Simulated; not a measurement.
# The cost of calculations on YbS

The system is a periodic cell of composition YbS. A run at the r²SCAN level (32 atoms, 3×3×3 k mesh) finished in 8.7 s, on 8 threads of an AMD EPYC 9R45 (Zen 5). Every run below took under a minute.

Starting cell: 32 atoms, space group P1, edges of 9.908 Å, angles of 109.5°, 23.40 Å³ per atom. Relaxation of the atoms, run with an electronic-structure code. Settings: plane waves to 420 eV with PAW; a 2×2×2 shifted k mesh; no spin polarisation. PBE+U (U = 7 eV on Yb) took 41 s on 8 threads of an AMD EPYC 9R45 (Zen 5). Result: gap 1.72 eV.

Another cell: 32 atoms, space group Fm-3m, edges of 9.629 Å, angles of 109.5°, 21.48 Å³ per atom. Single point with forces and stress, computed with an electronic-structure code. Settings: plane waves to 500 eV with PAW; a 3×3×3 k mesh; no spin polarisation. r²SCAN took 8.7 s on 8 threads of an AMD EPYC 9R45 (Zen 5). Result: gap 0.05 eV, pressure −0.1 GPa.

The r²SCAN run was launched with `dft run input.yaml --threads 8 --pin off --max-ram 16384MiB --backend cpu --events-out ev --progress --plain --runs-dir out`.

Times are wall-clock times, each measured once on a host shared with other jobs, which makes it rough. The times of the program are those of a development build of December 2026. Gaps are read on the k mesh, which can miss the band edges. The results hold for the settings shown, and need not be converged.
